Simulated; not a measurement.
# What PBE and PBE0 cost for TiHOF3

TiHOF3 has 6 atoms, and is taken here as neutral and with spin multiplicity 3, which need not be its ground state. A run at the PBE0-D4/def2-TZVP level (175 basis functions) finished in 13 s, on 4 threads of an Arm Neoverse V1. Every run below took under a minute.

Neighbour distances: Ti–F 1.75 Å, Ti–O 1.77 Å, O–H 0.97 Å. Single points, computed with an electronic-structure code. Settings: def2-TZVP (175 functions); unrestricted; no search from other starts. Hardware for each run: 4 threads of an Arm Neoverse V1.

| Method | Energy (hartree) | Wall time | Notes |
| --- | --- | --- | --- |
| PBE-D4 | −1224.50132 | 5.5 s | started from an earlier run |
| r²SCAN-D4 | −1224.88651 | 19 s | started from an earlier run |
| PBE0-D4 | −1224.49399 | 13 s |  |

No ratio to PBE-D4 is drawn for r²SCAN-D4 or PBE0-D4, because of different settings or a start from an earlier run.

The PBE0-D4 run was launched with `dft run in.yaml --threads 4 --pin off --events-out ev --progress --plain --max-ram 3916MiB`.

Times are wall-clock times, each measured once on a host shared with other jobs, which makes it rough. The times of the program are those of a development build of December 2026. The results hold for the settings shown, and need not be converged.
